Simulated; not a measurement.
# CH6Al2O: results and run times by method

CH6Al2O (SMILES [CH3][AlH][O][AlH2]) has 10 atoms, and is taken here as neutral and with spin multiplicity 1. A run at the CCSD(T)/def2-SVP level (94 basis functions) finished in 2.6 s, on 2 threads of an Arm Neoverse V2. Every run below took under ten seconds.

Neighbour distances: Al–O 1.70 to 1.71 Å, Al–C 1.95 Å, Al–H 1.59 Å, C–H 1.10 Å. Single points, computed with an electronic-structure code. Each run used 2 threads of an Arm Neoverse V2.

| Method | Basis | Energy (hartree) | Correlation energy (hartree) | HOMO–LUMO gap (eV) | Dipole (D) | Wall time | Notes |
| --- | --- | --- | --- | --- | --- | --- | --- |
| PBE0 | def2-TZVPD (217 functions) | −601.59368 | – | 6.89 | 0.74 | 6.6 s | also forces |
| MP2 | def2-TZVPP (230 functions) | −600.81427 | −0.57734 | – | – | 2.9 s | 12 frozen orbitals |
| CCSD(T) | def2-SVP (94 functions) | −600.44134 | −0.51445 | – | – | 2.6 s | 12 frozen orbitals |

No ratio to PBE0/def2-TZVPD is drawn for MP2/def2-TZVPP or CCSD(T)/def2-SVP, since the runs differ in settings.

Another geometry was used too. Neighbour distances: Al–O 1.68 to 1.70 Å, Al–C 1.98 Å, Al–H 1.53 to 1.54 Å, C–H 1.09 to 1.10 Å. Single point, run with an electronic-structure code. Settings: def2-SVP (94 functions); no search from other starts. r²SCAN-D4 took 1.3 s on 2 threads of an Arm Neoverse V2. Result: energy −601.52790 hartree.

The CCSD(T)/def2-SVP run was launched with `dft run input.yaml --threads 2 --pin off --max-ram 4350MiB --events-out events.jsonl --progress --plain --runs-dir runs`.

Each time is the wall time of a single run on a shared host, where other jobs can slow it. The program was a development build of December 2026, and later builds may differ in speed. Unless noted, its times include a search for a lower state from other starts. The results hold for the settings shown, and need not be converged.
